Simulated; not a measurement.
# Timings for CH4BN: PBE, CCSD(T) and more

CH4BN has 7 atoms, and is taken here as neutral and with spin multiplicity 1. A run at the CCSD(T)/def2-TZVPP level (149 basis functions) finished in 10 s, on 2 threads of an Arm Neoverse V1. Every run below took under a minute.

Neighbour distances: C–N 1.16 Å, B–C 1.53 Å, N–H 0.99 Å, B–H 1.21 Å. Single points, computed with an electronic-structure code. Settings: def2-TZVPP (149 functions). Each run used 2 threads of an Arm Neoverse V1.

| Method | Energy (hartree) | Correlation energy (hartree) | HOMO–LUMO gap (eV) | Wall time | Notes |
| --- | --- | --- | --- | --- | --- |
| PBE-D4 | −119.95325 | – | – | 0.95 s |  |
| r²SCAN-D4 | −120.03887 | – | – | 1.9 s |  |
| B3LYP-D4 | −120.12884 | – | – | 1.2 s |  |
| PBE0-D4 | −119.96091 | – | 8.08 | 1.1 s |  |
| ωB97M-V | −120.05383 | – | – | 4.0 s |  |
| CCSD(T) | −119.84378 | −0.51999 | – | 10 s | 3 frozen orbitals |

At the same numerical settings on the same kind of machine, ωB97M-V took about 2.1 times as long as r²SCAN-D4, and CCSD(T) about 5.3 times.

The CCSD(T) run was launched with `dft run in.yaml --threads 2 --pin off --events-out ev --progress --plain --max-ram 4352MiB`.

Times are wall-clock times, each measured once on a host shared with other jobs, which makes it rough. The times of the program are those of a development build of December 2026. Unless noted, its times include a search for a lower state from other starts. The results hold for the settings shown, and need not be converged.
